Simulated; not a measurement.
# The cost of calculations on C6H7BO

C6H7BO (SMILES Bc1ccc(C=C)o1) has 15 atoms, and is taken here as neutral and with spin multiplicity 1. A run at the CCSD(T)/def2-SVP level (147 basis functions) finished in 38 s, on 4 threads of an Arm Neoverse V1.

Neighbour distances include: C–O 1.33 to 1.38 Å, C–C 1.34 to 1.45 Å, B–C 1.51 Å, C–H 1.09 Å. Single points, run with an electronic-structure code. Each run used 4 threads of an Arm Neoverse V1.

| Method | Basis | Energy (hartree) | Correlation energy (hartree) | Wall time | Notes |
| --- | --- | --- | --- | --- | --- |
| MP2 | def2-TZVPP (346 functions) | −332.18101 | −1.27650 | 10 s | 8 frozen orbitals |
| CCSD(T) | def2-SVP (147 functions) | −331.67715 | −1.14274 | 38 s | 8 frozen orbitals |

No cost ratio is given, since the runs differ in settings.

Another geometry was used too. Neighbour distances include: C–O 1.34 to 1.36 Å, C–C 1.33 to 1.44 Å, B–C 1.52 Å, C–H 1.07 to 1.08 Å. Single point, computed with an electronic-structure code. Settings: def2-SVP (147 functions); no search from other starts. r²SCAN-D4 took 6.0 s on 2 threads of an Intel Xeon at 2.5 GHz (Skylake/Cascade Lake). Result: energy −332.43472 hartree, HOMO–LUMO gap 3.13 eV.

The CCSD(T)/def2-SVP run was launched with `dft run input.yaml --threads 4 --pin off --max-ram 7830MiB --events-out events.jsonl --progress --plain --runs-dir runs`.

Times are wall-clock times, each measured once on a host shared with other jobs, which makes it rough. The times of the program are those of a development build of December 2026. Unless noted, its times include a search for a lower state from other starts. Results belong to these settings; their convergence is not shown here.
